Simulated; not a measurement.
# What LDA and CCSD(T) cost for Ga3HO5

Ga3HO5 has 9 atoms, and is taken here as neutral and with spin multiplicity 1. A run at the CCSD(T)/def2-SVP level (171 basis functions) finished in 2.1 min, on 4 threads of an Arm Neoverse V1, building on an earlier run. Every run below took under five minutes.

Neighbour distances: Ga–O 1.69 to 2.24 Å, O–O 1.45 to 1.46 Å, O–H 0.98 Å. Single points, computed with an electronic-structure code. Settings: no search from other starts; started from an earlier run. Each one ran with 4 threads of an Arm Neoverse V1.

| Method | Basis | Energy (hartree) | Correlation energy (hartree) | HOMO–LUMO gap (eV) | Wall time | Notes |
| --- | --- | --- | --- | --- | --- | --- |
| LDA | def2-TZVP (305 functions) | −6139.70567 | – | 2.32 | 3.3 s |  |
| BLYP-D4 | def2-TZVP (305 functions) | −6151.64130 | – | 2.31 | 6.5 s |  |
| r²SCAN-D4 | def2-TZVP (305 functions) | −6151.19043 | – | 2.67 | 11 s |  |
| PBE0-D4 | def2-TZVP (305 functions) | −6150.24002 | – | 4.37 | 16 s |  |
| CCSD(T) | def2-SVP (171 functions) | −6145.07127 | −1.59978 | – | 2.1 min | 32 frozen orbitals |

No ratio to LDA/def2-TZVP is drawn for r²SCAN-D4/def2-TZVP, PBE0-D4/def2-TZVP or CCSD(T)/def2-SVP, because of different settings or a start from an earlier run.

The CCSD(T)/def2-SVP run was launched with `dft run in.yaml --threads 4 --pin off --events-out ev --progress --plain --max-ram 4787MiB`.

Each time is the wall time of a single run on a host shared with other jobs, which makes it rough. The times of the program are those of a development build of December 2026. The results hold for the settings shown, and need not be converged.
